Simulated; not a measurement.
# What PBE and CCSD(T) cost for LiSi2H6O

LiSi2H6O (SMILES [Li+].[SiH3]O[SiH3]) has 10 atoms, and is taken here with a charge of +1 and with spin multiplicity 1. A run at the CCSD(T)/def2-TZVPPD level (260 basis functions) needed 86 s, on 4 threads of an Arm Neoverse V1. Every run below took under five minutes.

Neighbour distances: Si–O 1.70 Å, Si–H 1.48 to 1.49 Å. No bond of normal length joins Li and Si2H6O, which come within 2.73 Å. Single points, run with an electronic-structure code. Settings: def2-TZVPPD (260 functions). Each run used 4 threads of an Arm Neoverse V1.
- PBE-D4: 2.4 s; energy −664.83017 hartree
- r²SCAN-D4: 4.4 s; energy −665.15207 hartree
- B3LYP-D4: 3.2 s; energy −665.31922 hartree
- PBE0-D4: 3.2 s; energy −664.89923 hartree, HOMO–LUMO gap 6.63 eV
- ωB97M-V: 11 s; energy −665.15950 hartree
- CCSD(T) (11 frozen orbitals): 86 s; energy −664.21539 hartree, correlation energy −0.59220 hartree

On like hardware and at like settings, r²SCAN-D4 took about 1.8 times as long as PBE-D4, ωB97M-V about 4.6 times and CCSD(T) about 36 times.

The CCSD(T) run was launched with `dft run in.yaml --threads 4 --pin off --events-out ev --progress --plain --max-ram 9574MiB`.

Times are wall-clock times, each measured once on a host shared with other jobs, which makes it rough. The program was a development build of December 2026, and later builds may differ in speed. Unless noted, its times include a search for a lower state from other starts. Results belong to these settings; their convergence is not shown here.
